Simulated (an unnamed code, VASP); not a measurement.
How long does HSE06 take for Ga6Sb4As2?

The system is an interface cell of composition Ga6Sb4As2. A run at the HSE06 level (12 atoms, 4×4×1 k mesh) finished in 68 s in the unnamed code, on 7 threads of an Arm Neoverse V2.

Cell: 12 atoms, edges of 4.002, 4.002 and 18.669 Å, angles of 90°. Single points with forces, populations and analysis of states, computed with the unnamed code. Settings: a 4×4×1 k mesh; no spin polarisation. Each one ran with 7 threads of an Arm Neoverse V2.

Method  Basis        Gap (eV)  Largest force (eV/Å)  Wall time
r²SCAN  PAW, 500 eV  0.49      0.025                 6.3 s
HSE06   PAW, 420 eV  0.90      0.048                 68 s

No ratio is drawn from the two times, since the runs differ in settings.

The cell is the same as above. Single points with forces and stress, computed with VASP 6.6.1. Settings: no spin polarisation.

Method  Basis                       k mesh  Gap (eV)  Largest force (eV/Å)  Hardware
PBEsol  PAW (As, Ga_d, Sb), 400 eV  6×6×1   0.03      0.011                 1 MPI rank, virtual AMD Turin
r²SCAN  PAW (As, Ga_d, Sb), 440 eV  4×4×1   0.48      0.026                 1 MPI rank, Intel Xeon

Each step of the r²SCAN (VASP) run was launched with:
    mpirun -np 1 vasp_std > vasp.out

Each time is the wall time of a single run on a host shared with other jobs, which makes it rough. The unnamed code was a development build of December 2026, and later builds may differ in speed. Gaps lie between the cell's highest filled and lowest empty level on the k mesh. The results hold for the settings shown, and need not be converged.
